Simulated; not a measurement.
# Timings for C22H16F6S4: PBE and PBE0

C22H16F6S4 has 48 atoms, and is taken here with a charge of +1 and with spin multiplicity 2. A run at the PBE0-D4/def2-SVP level (544 basis functions) needed 11 s, on one NVIDIA H100 GPU and 2 threads of an AMD EPYC 7R13 (Zen 3).

Neighbour distances: C–S 1.73 to 1.75 Å, C–F 1.35 to 1.36 Å, C–C 1.38 to 1.50 Å, C–H 1.10 to 1.11 Å. Single points, computed with an electronic-structure code. Settings: def2-SVP (544 functions); unrestricted; no search from other starts; density fitting. Hardware for each run: one NVIDIA H100 GPU and 2 threads of an AMD EPYC 7R13 (Zen 3).
- PBE-D4 (started from an earlier run): 6.0 s; energy −3035.82334 hartree
- PBE0-D4: 11 s; energy −3035.99173 hartree

No ratio is drawn from the two times, since the runs differ in settings.

The PBE0-D4 run was launched with `dft run in.yaml --threads 2 --pin off --events-out ev --progress --plain --max-ram 22528MiB --backend cuda --devices 0, --max-vram 18GiB`.

Each time is the wall time of a single run on a host shared with other jobs, which makes it rough. Other jobs may have used the GPU too. The program was a development build of December 2026, and later builds may differ in speed. The results hold for the settings shown, and need not be converged.
